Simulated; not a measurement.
# What PBE and CCSD(T) cost for SbAs3

SbAs3 has 4 atoms, and is taken here with a charge of +1 and with spin multiplicity 2. A run at the CCSD(T)/def2-SVP level (122 basis functions) needed 57 s, on 4 threads of an Intel Xeon at 2.5 GHz, building on an earlier run. Every run below took under a minute.

Neighbour distances: Sb–As 2.63 Å, As–As 2.44 Å. Single points, computed with an electronic-structure code. Settings: unrestricted; no search from other starts; core potential; started from an earlier run. Each one ran with 4 threads of an Intel Xeon at 2.5 GHz.

| Method | Basis | Energy (hartree) | Correlation energy (hartree) | Wall time | Notes |
| --- | --- | --- | --- | --- | --- |
| PBE-D4 | def2-TZVP (194 functions) | −6946.71832 | – | 21 s |  |
| r²SCAN-D4 | def2-TZVP (194 functions) | −6947.77103 | – | 47 s |  |
| PBE0-D4 | def2-TZVP (194 functions) | −6946.90386 | – | 37 s |  |
| CCSD(T) | def2-SVP (122 functions) | −6941.62581 | −0.80750 | 57 s | 31 frozen orbitals |

No ratio to PBE-D4/def2-TZVP is drawn for r²SCAN-D4/def2-TZVP, PBE0-D4/def2-TZVP or CCSD(T)/def2-SVP, because of different settings or a start from an earlier run.

The CCSD(T)/def2-SVP run was launched with `dft run in.yaml --threads 4 --pin off --events-out ev --progress --plain --max-ram 3916MiB`.

Times are wall-clock times, each measured once on a shared host, where other jobs can slow it. The program was a development build of December 2026, and later builds may differ in speed. The results hold for the settings shown, and need not be converged.
